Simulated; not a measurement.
# AlP3 at 2 levels of theory: results, times and hardware

The system is a crystal of composition AlP3. A run at the r²SCAN level (8 atoms, 6×6×6 k mesh) needed 22 s, on 1 thread of an Arm Neoverse V2. Every run below took under a minute.

Cell: 8 atoms, space group R-3m, edges of 5.165 Å, angles of 87.7°, 17.18 Å³ per atom. Single points with forces and stress, run with an electronic-structure code. Settings: a 6×6×6 k mesh; no spin polarisation. Each run used 1 thread of an Arm Neoverse V2.

| Method | Basis | Gap (eV) | Pressure (GPa) | Largest force (eV/Å) | Wall time |
| --- | --- | --- | --- | --- | --- |
| PBE | PAW, 420 eV | none | 0.0 | 0.008 | 7.5 s |
| r²SCAN | PAW, 500 eV | none | −1.1 | 0.264 | 22 s |

No cost ratio is given, since the runs differ in settings.

Starting cell: 8 atoms, space group R-3m, edges of 5.315 Å, angles of 86.1°, 18.64 Å³ per atom. Relaxation of cell and atoms, computed with an electronic-structure code. Settings: plane waves to 500 eV with PAW; a 6×6×6 k mesh; no spin polarisation. r²SCAN took 49 s on 2 threads of an Arm Neoverse V1. Result: relaxed volume 17.18 Å³/atom, no gap.

The r²SCAN (single point) run was launched with `dft run input.yaml --threads 1 --pin off --max-ram 2560MiB --backend cpu --events-out ev --progress --plain --runs-dir out`.

Each time is the wall time of a single run on a shared host, where other jobs can slow it. The times of the program are those of a development build of December 2026. The results hold for the settings shown, and need not be converged.
